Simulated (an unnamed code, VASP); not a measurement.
# What r²SCAN cost for Rb2KFeF6

The system is a crystal of composition Rb2KFeF6. A run at the r²SCAN level (10 atoms, 7×7×7 k mesh) finished in 10 min in VASP, with 1 MPI rank on an Intel Xeon Platinum 8259CL (Cascade Lake).

Starting cell: 10 atoms, space group Fm-3m, edges of 6.387 Å, angles of 60°, 18.43 Å³ per atom. Relaxation of cell and atoms, run with the unnamed code. Further output: populations. Settings: plane waves to 420 eV with PAW; a 6×6×6 k mesh; spin-polarised; PBE. Result: relaxed volume 18.46 Å³/atom, gap 1.66 eV, net moment 5.00 μB.

Another cell: 10 atoms, space group Fm-3m, edges of 6.158 Å, angles of 60°, 16.51 Å³ per atom. Single point with forces and stress, computed with VASP 6.6.1. Settings: plane waves to 520 eV with PAW (F, Fe, K_sv, Rb_sv); a 7×7×7 k mesh; no spin polarisation. r²SCAN took 10 min with 1 MPI rank on an Intel Xeon Platinum 8259CL (Cascade Lake). Result: no gap, pressure −2.2 GPa, largest force 1.023 eV/Å.

The forces show that the atoms are well away from equilibrium. The time of r²SCAN includes a first step with PBE, which took 3.0 min.

Each step of the r²SCAN run was launched with `mpirun -np 1 vasp_std > vasp.out`.

Times are wall-clock times, each measured once on a host shared with other jobs, which makes it rough. The unnamed code was a development build of December 2026. Gaps are read on the k mesh, which can miss the band edges. Results belong to these settings; their convergence is not shown here.
